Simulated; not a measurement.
# Timings for YCu31O16: PBEsol and HSE06

The system is a supercell of composition YCu31O16 with a charge of +2 per cell. A run at the HSE06 level (48 atoms, 1×1×1 shifted k mesh) finished in 17 s, on one NVIDIA GB200 GPU and 8 threads of an Arm Neoverse V2.

Cell: 48 atoms, edges of 8.445 Å, angles of 90°, 12.55 Å³ per atom. Single point with forces, populations and analysis of states, computed with an electronic-structure code. Settings: plane waves to 420 eV with PAW; a 1×1×1 shifted k mesh; no spin polarisation; symmetry off. HSE06 took 17 s on one NVIDIA GB200 GPU and 8 threads of an Arm Neoverse V2. Result: gap 2.28 eV, largest force 0.340 eV/Å.

At one k point in this cell, the results of HSE06 may be off.

Starting cell: 48 atoms, edges of 8.445 Å, angles of 90°, 12.55 Å³ per atom. Its atoms' positions may differ from those above. Relaxation of the atoms, computed with an electronic-structure code. Further output: populations. Settings: plane waves to 420 eV with PAW; a 1×1×1 shifted k mesh; no spin polarisation; symmetry off. PBEsol took 9.0 s on one NVIDIA GB200 GPU and 8 threads of an Arm Neoverse V2. Result: gap 0.90 eV.

The HSE06 run was launched with `dft run in.yaml --threads 8 --pin off --max-ram 118750MiB --runs-dir r --events-out ev --progress --plain --backend cuda --devices 0, --max-vram 170GiB`.

Each time is the wall time of a single run on a shared host, where other jobs can slow it. Other jobs may have used the GPU too. The times of the program are those of a development build of December 2026. Gaps lie between the cell's highest filled and lowest empty level on the k mesh. The 1×1×1 mesh is coarse, and a denser one would cost more. Results belong to these settings; their convergence is not shown here.
